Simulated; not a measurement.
# Timings for C3H3Cl3: PBE, PBE0 and more

C3H3Cl3 (SMILES C#C.ClC(Cl)Cl) has 9 atoms, and is taken here as neutral and with spin multiplicity 1. A geometry optimisation at the PBE0-D4/def2-TZVPP level (261 basis functions) took 57 s, on 4 threads of an Intel Xeon Platinum 8488C (Sapphire Rapids). Every run below took under a minute.

Neighbour distances at the start: C–Cl 1.78 to 1.79 Å, C–C 1.22 Å, C–H 1.08 to 1.11 Å. No bond of normal length joins C2H2 and CHCl3, which come within 2.51 Å. Geometry optimisations, run with an electronic-structure code.
- PBE-D4 (def2-SVP, 111 functions): 4.9 s on 4 threads of an AMD EPYC 9R45 (Zen 5); energy −1495.38963 hartree, dipole 1.32 D
- HF (6-31G*, 108 functions): 8.9 s on 4 threads of an AMD EPYC 9R45 (Zen 5); energy −1493.69045 hartree, dipole 1.79 D
- PBE0-D4 (def2-TZVPP, 261 functions): 57 s on 4 threads of an Intel Xeon Platinum 8488C (Sapphire Rapids); energy −1496.12120 hartree, dipole 1.48 D

No ratio to PBE-D4/def2-SVP is drawn for PBE0-D4/def2-TZVPP, since the runs differ in hardware and settings.

The PBE0-D4/def2-TZVPP run was launched with `dft run input.yaml --threads 4 --pin off --max-ram 10240MiB --backend cpu --events-out ev --progress --plain --runs-dir out`.

Each time is the wall time of a single run on a shared host, where other jobs can slow it. The program was a development build of December 2026, and later builds may differ in speed. Unless noted, its times include a search for a lower state from other starts. The results hold for the settings shown, and need not be converged.
